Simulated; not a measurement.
# Si2H5O4Cl: results and run times by method

Si2H5O4Cl (SMILES O[SiH](O)O[SiH](O)Cl) has 12 atoms, and is taken here as neutral and with spin multiplicity 1. A run at the CCSD(T)/def2-TZVPP level (320 basis functions) needed 8.5 s, on one NVIDIA H100 GPU and 2 threads of an AMD EPYC 7R13 (Zen 3). Every run below took under a minute.

Neighbour distances: Si–Cl 2.07 Å, Si–O 1.61 to 1.64 Å, Si–H 1.47 Å, O–H 0.96 Å. Single points, run with an electronic-structure code. Each one ran with one NVIDIA H100 GPU and 2 threads of an AMD EPYC 7R13 (Zen 3).

| Method | Basis | Energy (hartree) | Correlation energy (hartree) | HOMO–LUMO gap (eV) | Dipole (D) | Wall time | Notes |
| --- | --- | --- | --- | --- | --- | --- | --- |
| PBE-D4 | def2-TZVPP (320 functions) | −1342.78789 | – | 7.32 | 0.73 | 4.2 s | also forces |
| r²SCAN-D4 | def2-TZVPP (320 functions) | −1343.37252 | – | 8.34 | 0.73 | 4.2 s | also forces |
| PBE0-D4 | def2-TZVPP (320 functions) | −1342.88379 | – | 9.83 | – | 5.5 s |  |
| ωB97M-V | def2-TZVPP (320 functions) | −1343.45272 | – | 13.67 | 0.77 | 12 s | also forces |
| ωB97X-V | def2-TZVPP (320 functions) | −1343.33031 | – | 14.26 | – | 7.5 s |  |
| B2PLYP | def2-TZVPP (320 functions) | −1343.03990 | – | – | – | 2.4 s | 19 frozen orbitals |
| MP2 | def2-QZVPP (588 functions) | −1341.79042 | −1.48952 | – | – | 5.0 s | 19 frozen orbitals |
| CCSD(T) | def2-TZVPP (320 functions) | −1341.71297 | −1.45939 | – | – | 8.5 s | 19 frozen orbitals |

No ratio to PBE-D4/def2-TZVPP is drawn for the higher levels, because of different settings or a GPU on a shared host.

The CCSD(T)/def2-TZVPP run was launched with `dft run in.yaml --threads 2 --pin off --events-out ev --progress --plain --max-ram 22528MiB --backend cuda --devices 0, --max-vram 18GiB`.

Each time is the wall time of a single run on a host shared with other jobs, which makes it rough. Other jobs may have used the GPU too. The program was a development build of December 2026, and later builds may differ in speed. Unless noted, its times include a search for a lower state from other starts. Results belong to these settings; their convergence is not shown here.
